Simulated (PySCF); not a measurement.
How long does PBE0 take for C4H6BNSi?

C4H6BNSi (SMILES [SiH3]c1bnccc1) has 13 atoms, and is taken here as neutral and with spin multiplicity 1. A run at the PBE0/def2-SVP level (132 basis functions) finished in 4.9 s in PySCF, on 1 thread of an Arm Neoverse V1. Every run below took under a minute.

Neighbour distances include: Si–C 1.88 Å, C–N 1.33 Å, C–C 1.38 to 1.40 Å, B–N 1.32 Å. NMR calculation, computed with PySCF 2.14.0 (with in-house routines). Settings: pcSseg-1 (156 functions); density fitting. WP04 took 14 s on 1 thread of an Arm Neoverse V1. Result: mean C shielding 34.3 ppm, mean H shielding 26.37 ppm, HOMO–LUMO gap 4.17 eV.

The geometry is the same as above. Single point, computed with PySCF 2.14.0 (with in-house routines). Settings: def2-SVP (132 functions); density fitting. PBE0 took 4.9 s on 1 thread of an Arm Neoverse V1. Result: energy −524.42128 hartree, HOMO–LUMO gap 5.15 eV, dipole 0.99 D.

Each time is the wall time of a single run on a shared host, where other jobs can slow it. The results hold for the settings shown, and need not be converged.
